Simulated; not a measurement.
# The cost of calculations on CClGaGe

CClGaGe (SMILES Cl[C]1=[Ge+][Ga]1) has 4 atoms, and is taken here with a charge of +1 and with spin multiplicity 2. A run at the CCSD(T)/def2-SVP level (96 basis functions) took 40 s, on 2 threads of an Intel Xeon Platinum 8259CL (Cascade Lake). Every run below took under five minutes.

Neighbour distances: Ga–Ge 2.68 Å, Ge–C 1.82 Å, Ga–C 2.19 Å, C–Cl 1.65 Å. Single points, computed with an electronic-structure code. Settings: unrestricted. Hardware for each run: 2 threads of an Intel Xeon Platinum 8259CL (Cascade Lake).

| Method | Basis | Energy (hartree) | Correlation energy (hartree) | Wall time | Notes |
| --- | --- | --- | --- | --- | --- |
| MP2 | def2-TZVPP (169 functions) | −4496.40606 | −0.72476 | 75 s | 24 frozen orbitals |
| CCSD(T) | def2-SVP (96 functions) | −4495.63839 | −0.67886 | 40 s | 24 frozen orbitals |

No cost ratio is given, since the runs differ in settings. ⟨S²⟩ of the unrestricted determinant reaches 1.17, against 0.75 for a pure spin state.

The CCSD(T)/def2-SVP run was launched with `dft run input.yaml --threads 2 --pin off --max-ram 4350MiB --events-out events.jsonl --progress --plain --runs-dir runs`.

Each time is the wall time of a single run on a host shared with other jobs, which makes it rough. The times of the program are those of a development build of December 2026. Unless noted, its times include a search for a lower state from other starts. The results hold for the settings shown, and need not be converged.
